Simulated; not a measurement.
# Ti3Zn: results and run times by method

The system is a crystal of composition Ti3Zn. A relaxation of cell and atoms at the r²SCAN level (8 atoms, 8×8×8 k mesh) took 1.8 min, on 1 thread of a virtual AMD Turin (Zen 5). Every run below took under five minutes.

Starting cell: 8 atoms, space group Pm-3n, edges of 5.076 Å, angles of 90°, 16.35 Å³ per atom. Relaxations of cell and atoms, computed with an electronic-structure code. Settings: an 8×8×8 k mesh; no spin polarisation.

| Method | Basis | Relaxed volume (Å³/atom) | Gap (eV) | Wall time | Hardware |
| --- | --- | --- | --- | --- | --- |
| PBE | PAW, 420 eV | 16.18 | none | 56 s | 1 thread, Intel Xeon at 2.6 GHz (Ice Lake) |
| r²SCAN | PAW, 500 eV | 15.96 | none | 1.8 min | 1 thread, virtual AMD Turin (Zen 5) |

No cost ratio is given, since the runs differ in hardware and settings.

The r²SCAN run was launched with `dft run input.yaml --threads 1 --pin off --max-ram 3072MiB --backend cpu --events-out ev --progress --plain --runs-dir out`.

Each time is the wall time of a single run on a shared host, where other jobs can slow it. The program was a development build of December 2026, and later builds may differ in speed. The results hold for the settings shown, and need not be converged.
